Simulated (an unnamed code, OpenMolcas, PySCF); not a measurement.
# What BP86 cost for C3H4

C3H4 has 7 atoms, and is taken here with a charge of −1 and with spin multiplicity 2.

Neighbour distances: C–C 1.21 to 1.45 Å, C–H 1.07 to 1.10 Å. Single points, run with PySCF 2.14.0 (with in-house routines). Settings: unrestricted; density fitting. Each one ran with 1 thread of an Arm Neoverse V1.

| Method | Basis | Energy (hartree) | Wall time |
| --- | --- | --- | --- |
| BP86-D3(BJ) | ma-def2-TZVP (129 functions) | −116.67577 | 29 s |
| B3LYP-D3(BJ) | ma-def2-TZVP (129 functions) | −116.67838 | 8.1 s |
| PBE0-D3(BJ) | 6-311++G(2d,2p) (121 functions) | −116.51728 | 4.1 s |

At the same numerical settings on the same kind of machine, B3LYP-D3(BJ)/ma-def2-TZVP took about 0.28 times as long as BP86-D3(BJ)/ma-def2-TZVP. A ratio under one can come from fewer iterations or a quieter host. No ratio to BP86-D3(BJ)/ma-def2-TZVP is drawn for PBE0-D3(BJ)/6-311++G(2d,2p), since the runs differ in settings. The highest filled level lies above zero in at least one run, where the extra charge is then held only by the finite basis.

Another geometry was used too. Neighbour distances: C–C 1.20 to 1.44 Å, C–H 1.05 to 1.09 Å. Single point, computed with OpenMolcas 26.06. Settings: cc-pVDZ (62 functions); restricted open-shell; CCSD(T) (3 frozen orbitals). Result: energy −116.15410 hartree.

Another geometry was used too. Neighbour distances: C–C 1.31 to 1.51 Å, C–H 1.10 to 1.12 Å. Single point, run with the unnamed code. Settings: def2-SVPD (92 functions); unrestricted; no search from other starts; r²SCAN-D4. Result: energy −116.43896 hartree.

The CCSD(T)/cc-pVDZ run was launched with `pymolcas job.input > job.log`.

Each time is the wall time of a single run on a shared host, where other jobs can slow it. The unnamed code was a development build of December 2026. Results belong to these settings; their convergence is not shown here.
